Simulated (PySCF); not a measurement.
# What BLYP and PBE0 cost for C7H8Se

C7H8Se (SMILES c1cc(C2CC2)c[se]1) has 16 atoms, and is taken here as neutral and with spin multiplicity 1. A TDDFT calculation at the PBE0/def2-SVPD level (245 basis functions) took 73 s in PySCF, on 1 thread of an Arm Neoverse V1. Every run below took under five minutes.

Neighbour distances: C–Se 1.85 Å, C–C 1.35 to 1.51 Å, C–H 1.08 Å. TDDFT calculations with polarisability, computed with PySCF 2.14.0 (with in-house routines). Settings: density fitting. Each one ran with 1 thread of an Arm Neoverse V1.
- BLYP (3-21G, 101 functions; 3 singlets and 5 triplets): 19 s; lowest singlet excitation 5.17 eV, HOMO–LUMO gap 4.31 eV
- PBE0 (def2-SVPD, 245 functions; 6 singlets and 2 triplets): 73 s; lowest singlet excitation 5.11 eV, HOMO–LUMO gap 5.91 eV

No ratio is drawn from the two times, since the runs differ in settings.

Each time is the wall time of a single run on a shared host, where other jobs can slow it. Results belong to these settings; their convergence is not shown here.
